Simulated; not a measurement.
The cost of calculations on SiH4SeO

SiH4SeO has 7 atoms, and is taken here as neutral and with spin multiplicity 1. A run at the CCSD(T)/def2-TZVPP level (177 basis functions) took 66 s, on 2 threads of an Arm Neoverse V2. Every run below took under five minutes.

Neighbour distances include: Si–Se 2.70 Å, Si–O 1.68 Å, Se–H 1.47 Å, Si–H 1.53 Å. Single points, computed with an electronic-structure code. Settings: def2-TZVPP (177 functions). Each run used 2 threads of an Arm Neoverse V2.

Method     Energy (hartree)  Correlation energy (hartree)  HOMO–LUMO gap (eV)  Wall time  Notes
PBE-D4     −2768.12203       –                             –                   2.1 s
r²SCAN-D4  −2768.63150       –                             –                   4.6 s
B3LYP-D4   −2768.77953       –                             –                   3.4 s
PBE0-D4    −2768.22324       –                             5.17                3.1 s
ωB97M-V    −2768.52316       –                             –                   11 s
CCSD(T)    −2766.69898       −0.70197                      –                   66 s       15 frozen orbitals

On like hardware and at like settings, r²SCAN-D4 took about 2.2 times as long as PBE-D4, ωB97M-V about 5.0 times and CCSD(T) about 31 times.

The CCSD(T) run was launched with:
    dft run in.yaml --threads 2 --pin off --events-out ev --progress --plain --max-ram 4352MiB

Each time is the wall time of a single run on a shared host, where other jobs can slow it. The times of the program are those of a development build of December 2026. Unless noted, its times include a search for a lower state from other starts. Results belong to these settings; their convergence is not shown here.
